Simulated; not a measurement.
# The cost of calculations on B6H6S

B6H6S has 13 atoms, and is taken here as neutral and with spin multiplicity 1. A run at the CCSD(T)/def2-SVP level (132 basis functions) finished in 12 s, on 4 threads of an Arm Neoverse V1, building on an earlier run. Every run below took under a minute.

Neighbour distances: B–S 2.04 Å, B–B 1.70 to 1.80 Å, B–H 1.20 Å. Single points, run with an electronic-structure code. Settings: no search from other starts; started from an earlier run. Each one ran with 4 threads of an Arm Neoverse V1.

| Method | Basis | Energy (hartree) | Correlation energy (hartree) | HOMO–LUMO gap (eV) | Dipole (D) | Wall time | Notes |
| --- | --- | --- | --- | --- | --- | --- | --- |
| PBE-D4 | def2-TZVP (259 functions) | −550.58112 | – | 4.58 | 1.00 | 3.7 s | also forces |
| r²SCAN-D4 | def2-TZVP (259 functions) | −550.86549 | – | 5.03 | – | 6.5 s |  |
| HF | def2-TZVP (259 functions) | −549.14593 | – | 12.74 | – | 2.5 s |  |
| PBE0-D4 | def2-TZVP (259 functions) | −550.65461 | – | 6.68 | – | 4.3 s |  |
| r²SCANh-D4 | def2-TZVP (259 functions) | −550.86226 | – | 5.79 | – | 7.5 s |  |
| ωB97X-V | def2-TZVP (259 functions) | −550.89718 | – | 11.09 | – | 11 s |  |
| MP2 | def2-TZVP (259 functions) | −549.97909 | −0.83316 | – | – | 4.3 s | 11 frozen orbitals |
| CCSD(T) | def2-SVP (132 functions) | −549.63897 | −0.78502 | – | – | 12 s | 11 frozen orbitals |

No ratio to PBE-D4/def2-TZVP is drawn for the higher levels, since the runs differ in settings.

The CCSD(T)/def2-SVP run was launched with `dft run in.yaml --threads 4 --pin off --events-out ev --progress --plain --max-ram 4787MiB`.

Times are wall-clock times, each measured once on a host shared with other jobs, which makes it rough. The program was a development build of December 2026, and later builds may differ in speed. Results belong to these settings; their convergence is not shown here.
